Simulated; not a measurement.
# The cost of calculations on C2H5AlS

C2H5AlS has 9 atoms, and is taken here with a charge of +1 and with spin multiplicity 2. A run at the ωB97M-V/def2-TZVPD level (208 basis functions) took 2.1 min, on 2 threads of an Arm Neoverse V2. Every run below took under five minutes.

Neighbour distances include: C–S 1.76 Å, Al–C 1.94 Å, C–C 1.34 Å, S–H 1.34 Å. Single points with forces, computed with an electronic-structure code. Settings: def2-TZVPD (208 functions); unrestricted. Hardware for each run: 2 threads of an Arm Neoverse V2.
- r²SCAN50-D3(BJ)-ATM: 18 s; energy −719.39725 hartree
- ωB97M-V: 2.1 min; energy −719.44659 hartree

No ratio is drawn from the two times, since the runs differ in settings.

The ωB97M-V run was launched with `dft run in.yaml --threads 2 --pin off --events-out ev --progress --plain --max-ram 4352MiB`.

Times are wall-clock times, each measured once on a host shared with other jobs, which makes it rough. The times of the program are those of a development build of December 2026. Unless noted, its times include a search for a lower state from other starts. Results belong to these settings; their convergence is not shown here.
